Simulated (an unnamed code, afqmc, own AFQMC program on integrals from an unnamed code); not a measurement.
Timings for C2H9N2V: PBE, CCSD(T) and more

C2H9N2V has 14 atoms, and is taken here as neutral and with spin multiplicity 1. A run at the CCSD(T)/def2-QZVPP level (591 basis functions) finished in 6.2 min in the unnamed code, on one NVIDIA H100 GPU and 1 thread of an AMD EPYC 7R13 (Zen 3).

Neighbour distances: V–N 1.59 to 1.81 Å, V–C 2.02 Å, N–H 1.01 to 1.02 Å, C–H 1.10 to 1.11 Å. Single points, run with the unnamed code. Hardware for each run: one NVIDIA H100 GPU and 1 thread of an AMD EPYC 7R13 (Zen 3).

Method   Basis                       Energy (hartree)  Correlation energy (hartree)  Wall time  Notes
PBE      def2-TZVP (223 functions)   −1134.78112       –                             6.5 s      unrestricted
r²SCAN   def2-TZVP (223 functions)   −1135.10236       –                             7.5 s      unrestricted
HF       def2-SVP (132 functions)    −1132.35999       –                             9.0 s      unrestricted
B3LYP    def2-TZVP (223 functions)   −1135.24964       –                             4.4 s      unrestricted
PBE0     def2-TZVP (223 functions)   −1134.76912       –                             7.5 s      unrestricted
ωB97M-V  def2-TZVP (223 functions)   −1135.03466       –                             6.5 s      unrestricted
B2PLYP   def2-TZVP (223 functions)   −1134.79804       –                             8.0 s      13 frozen orbitals; unrestricted
MP2      def2-QZVPP (591 functions)  −1133.92169       −1.19493                      8.0 s      13 frozen orbitals
CCSD(T)  def2-TZVPP (314 functions)  −1133.87662       −1.17605                      8.5 s      13 frozen orbitals
CCSD(T)  def2-QZVPP (591 functions)  −1133.95618       −1.22942                      6.2 min    13 frozen orbitals

No ratio to PBE/def2-TZVP is drawn for the higher levels, because of different settings or searches for a lower state. ⟨S²⟩ of the unrestricted determinant reaches 0.87, against 0.00 for a pure spin state. MP2/def2-QZVPP gives 97 % of the correlation energy of CCSD(T)/def2-QZVPP.

The geometry is the same as above. Single point, computed with afqmc (an in-house AFQMC program). Settings: def2-SVP (132 functions); 32 correlated electrons; integrals made beforehand. AFQMC/CISD (phaseless, with the CISD trial state; statistical error 0.93 millihartree) result: energy −1133.32555 hartree.

Another geometry was used too. Neighbour distances: V–N 1.61 to 1.82 Å, V–C 2.02 Å, N–H 1.01 Å, C–H 1.09 to 1.10 Å. Single points, run with the unnamed code. Settings: def2-TZVPP (314 functions). Each one ran with 4 threads of an Arm Neoverse V2.

Method   Energy (hartree)  Correlation energy (hartree)  HOMO–LUMO gap (eV)  Wall time  Notes
BLYP-D4  −1135.23686       –                             3.15                3.9 s
RPA@PBE  −1134.77548       −2.17258                      –                   12 s       9 frozen orbitals

On like hardware and at like settings, RPA@PBE took about 3.1 times as long as BLYP-D4.

The CCSD(T)/def2-QZVPP run was launched with:
    dft run in.yaml --threads 1 --pin off --events-out ev --progress --plain --max-ram 24576MiB --backend cuda --devices 0, --max-vram 18GiB

Each time is the wall time of a single run on a host shared with other jobs, which makes it rough. Other jobs may have used the GPU too. The unnamed code was a development build of December 2026, and later builds may differ in speed. Unless noted, its times include a search for a lower state from other starts. Results belong to these settings; their convergence is not shown here.
